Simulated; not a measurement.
# CH2SeSi at 6 levels of theory: results, times and hardware

CH2SeSi has 5 atoms, and is taken here as neutral and with spin multiplicity 1. A run at the CCSD(T)/def2-TZVPP level (149 basis functions) took 2.0 min, on 2 threads of an AMD EPYC 7571.

Neighbour distances include: Si–Se 2.49 Å, C–Se 1.94 Å, Si–C 1.71 Å, Se–H 1.49 Å. Single points, computed with an electronic-structure code. Settings: def2-TZVPP (149 functions). Each run used 2 threads of an AMD EPYC 7571.

| Method | Energy (hartree) | Correlation energy (hartree) | HOMO–LUMO gap (eV) | Wall time | Notes |
| --- | --- | --- | --- | --- | --- |
| PBE-D4 | −2729.75517 | – | – | 5.5 s |  |
| r²SCAN-D4 | −2730.24308 | – | – | 17 s |  |
| B3LYP-D4 | −2730.36848 | – | – | 8.0 s |  |
| PBE0-D4 | −2729.85534 | – | 5.38 | 7.5 s |  |
| ωB97M-V | −2730.13577 | – | – | 25 s |  |
| CCSD(T) | −2728.33768 | −0.58971 | – | 2.0 min | 15 frozen orbitals |

On like hardware and at like settings, r²SCAN-D4 took about 3.0 times as long as PBE-D4, ωB97M-V about 4.5 times and CCSD(T) about 21 times.

The CCSD(T) run was launched with `dft run in.yaml --threads 2 --pin off --events-out ev --progress --plain --max-ram 4352MiB`.

Each time is the wall time of a single run on a host shared with other jobs, which makes it rough. The program was a development build of December 2026, and later builds may differ in speed. Unless noted, its times include a search for a lower state from other starts. The results hold for the settings shown, and need not be converged.
